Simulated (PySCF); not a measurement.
# Timings for C4H12O2Si2: WP04 and PBE0

C4H12O2Si2 (SMILES [SiH3]OC1COCC[SiH2]1) has 20 atoms, and is taken here as neutral and with spin multiplicity 1. An NMR calculation at the PBE0/pcSseg-1 level (210 basis functions) took 78 s in PySCF, on 1 thread of an Arm Neoverse N1. Every run below took under five minutes.

Neighbour distances include: Si–O 1.67 Å, Si–C 1.89 to 1.91 Å, C–O 1.40 to 1.41 Å, C–C 1.53 Å. NMR calculations, run with PySCF 2.14.0 (with in-house routines). Settings: pcSseg-1 (210 functions); density fitting. Each run used 1 thread of an Arm Neoverse N1.

| Method | Mean C shielding (ppm) | Mean H shielding (ppm) | HOMO–LUMO gap (eV) | Wall time | Notes |
| --- | --- | --- | --- | --- | --- |
| PBE0 | 129.9 | 27.66 | 7.38 | 78 s | continuum solvent, acetonitrile; also field gradients |
| WP04 | 115.9 | 28.39 | 6.96 | 70 s |  |

No ratio is drawn from the two times, since the runs differ in settings.

Times are wall-clock times, each measured once on a shared host, where other jobs can slow it. The results hold for the settings shown, and need not be converged.
